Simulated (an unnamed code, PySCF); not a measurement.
Timings for C4H9FSi: r²SCAN, CCSD(T) and more

C4H9FSi (SMILES FC1CCC1[SiH3]) has 15 atoms, and is taken here as neutral and with spin multiplicity 1. A run at the CCSD(T)/def2-SVP level (133 basis functions) took 50 s in the unnamed code, on 2 threads of an Intel Xeon at 2.5 GHz (Skylake/Cascade Lake).

Neighbour distances include: Si–C 1.90 Å, C–F 1.39 Å, C–C 1.54 to 1.56 Å, Si–H 1.50 to 1.51 Å. Single points, run with the unnamed code. Hardware for each run: 2 threads of an Intel Xeon at 2.5 GHz (Skylake/Cascade Lake).

Method   Basis                       Energy (hartree)  Correlation energy (hartree)  Wall time  Notes
MP2      def2-TZVPP (323 functions)  −546.21022        −1.05366                      32 s       10 frozen orbitals
CCSD(T)  def2-SVP (133 functions)    −545.69799        −0.93641                      50 s       10 frozen orbitals

No cost ratio is given, since the runs differ in settings.

Another geometry was used too. Neighbour distances include: Si–C 1.90 Å, C–F 1.38 Å, C–C 1.53 to 1.54 Å, Si–H 1.46 to 1.47 Å. NMR calculation, computed with PySCF 2.14.0 (with in-house routines). Settings: pcSseg-1 (154 functions); density fitting; continuum solvent, water; B3LYP. Result: mean C shielding 139.2 ppm, mean H shielding 28.69 ppm, HOMO–LUMO gap 8.70 eV.

Neighbour distances include: Si–C 1.90 Å, C–F 1.38 Å, C–C 1.53 to 1.54 Å, Si–H 1.46 to 1.47 Å. Single point, run with the unnamed code. Settings: def2-SVP (133 functions); no search from other starts. r²SCAN-D4 took 6.0 s on 2 threads of an Intel Xeon at 2.5 GHz (Skylake/Cascade Lake). Result: energy −546.68687 hartree, HOMO–LUMO gap 7.48 eV.

The CCSD(T)/def2-SVP run was launched with:
    dft run input.yaml --threads 2 --pin off --max-ram 5220MiB --events-out events.jsonl --progress --plain --runs-dir runs

Times are wall-clock times, each measured once on a shared host, where other jobs can slow it. The unnamed code was a development build of December 2026, and later builds may differ in speed. Unless noted, its times include a search for a lower state from other starts. Results belong to these settings; their convergence is not shown here.
